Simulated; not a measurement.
# BSi216 at 2 levels of theory: results, times and hardware

The system is a supercell of composition BSi216. A run at the HSE06 level (217 atoms, 1×1×1 shifted k mesh) took 8.2 min, on one NVIDIA GB200 GPU and 8 threads of an Arm Neoverse V2. Every run below took under ten minutes.

Cell: 217 atoms, edges of 16.298 Å, angles of 90°, 19.95 Å³ per atom. Single point with forces, populations and analysis of states, computed with an electronic-structure code. Settings: plane waves to 420 eV with PAW; a 1×1×1 shifted k mesh; spin-polarised; symmetry off. HSE06 took 8.2 min on one NVIDIA GB200 GPU and 8 threads of an Arm Neoverse V2. Result: largest force 0.156 eV/Å.

At one k point in this cell, the results of HSE06 may be off.

Starting cell: 217 atoms, edges of 16.298 Å, angles of 90°, 19.95 Å³ per atom. Its atoms' positions may differ from those above. Relaxation of the atoms, run with an electronic-structure code. Further output: populations. Settings: plane waves to 420 eV with PAW; a 1×1×1 shifted k mesh; spin-polarised; symmetry off. PBEsol took 61 s on one NVIDIA GB200 GPU and 8 threads of an Arm Neoverse V2. Result: gap 0.16 eV, net moment 1.00 μB.

The HSE06 run was launched with `dft run in.yaml --threads 8 --pin off --max-ram 118750MiB --runs-dir r --events-out ev --progress --plain --backend cuda --devices 0, --max-vram 170GiB`.

Times are wall-clock times, each measured once on a host shared with other jobs, which makes it rough. Other jobs may have used the GPU too. The program was a development build of December 2026, and later builds may differ in speed. With spin, its times can include a search for a lower state. Gaps lie between the cell's highest filled and lowest empty level on the k mesh. Some runs may not have reached the lowest state. The results hold for the settings shown, and need not be converged.
